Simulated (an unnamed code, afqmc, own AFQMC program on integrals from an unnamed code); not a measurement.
What PBE and CCSDT(Q) cost for TiH2O

TiH2O has 4 atoms, and is taken here as neutral and with spin multiplicity 3, which need not be its ground state. A run at the CCSDT(Q)/def2-SVP level (55 basis functions) finished in 2.3 min in the unnamed code, on 1 thread of an Intel Xeon 6975P-C (Granite Rapids).

Neighbour distances: Ti–O 2.04 Å, O–H 0.98 Å. Single points, computed with the unnamed code. Settings: def2-SVP (55 functions); unrestricted. Each run used 1 thread of an Intel Xeon 6975P-C (Granite Rapids).

Method    Energy (hartree)  Correlation energy (hartree)  Dipole (D)  Wall time  Notes
BLYP      −925.62715        –                             –           14 s
PBE       −925.30440        –                             –           18 s
r²SCAN    −925.54341        –                             3.04        68 s       also forces
HF        −924.24801        –                             –           3.9 s
B3LYP     −925.64338        –                             –           11 s
PBE0      −925.33910        –                             3.02        15 s       also forces
ωB97M-V   −925.54045        –                             3.21        68 s       also forces
PBE-QIDH  −925.09641        –                             –           19 s       10 frozen orbitals
RPA@PBE   −924.64169        −0.42865                      –           20 s       10 frozen orbitals
CCSDT(Q)  −924.51777        −0.26976                      –           2.3 min    10 frozen orbitals

No ratio to PBE is drawn for the higher levels, because of different settings or searches for a lower state.

The geometry is the same as above. Single point, run with afqmc (an in-house AFQMC program). Settings: def2-TZVPP (123 functions); unrestricted; 12 correlated electrons; integrals made beforehand. AFQMC/CISD (phaseless, with the CISD trial state; statistical error 0.31 millihartree) result: energy −924.80004 hartree.

The CCSDT(Q)/def2-SVP run was launched with:
    dft run in.yaml --threads 1 --pin off --events-out ev --progress --plain --max-ram 2393MiB

Times are wall-clock times, each measured once on a shared host, where other jobs can slow it. The unnamed code was a development build of December 2026, and later builds may differ in speed. Unless noted, its times include a search for a lower state from other starts. Results belong to these settings; their convergence is not shown here.
